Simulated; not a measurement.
# ZnAs2: results and run times by method

The system is a crystal of composition ZnAs2. A relaxation of cell and atoms at the r²SCAN level (3 atoms, 6×6×6 k mesh) finished in 1.9 min, on 1 thread of an Arm Neoverse V2. Every run below took under five minutes.

Starting cell: 3 atoms, space group R-3m, edges of 5.709 Å, angles of 36°, 19.20 Å³ per atom. Relaxations of cell and atoms, run with an electronic-structure code. Settings: a 6×6×6 k mesh; no spin polarisation.
- PBE (plane waves to 420 eV with PAW): 47 s on 1 thread of an Arm Neoverse V1; relaxed volume 20.00 Å³/atom, no gap
- r²SCAN (plane waves to 500 eV with PAW): 1.9 min on 1 thread of an Arm Neoverse V2; relaxed volume 19.26 Å³/atom, no gap

No cost ratio is given, since the runs differ in hardware and settings.

The r²SCAN run was launched with `dft run input.yaml --threads 1 --pin off --max-ram 2560MiB --backend cpu --events-out ev --progress --plain --runs-dir out`.

Each time is the wall time of a single run on a host shared with other jobs, which makes it rough. The program was a development build of December 2026, and later builds may differ in speed. The results hold for the settings shown, and need not be converged.
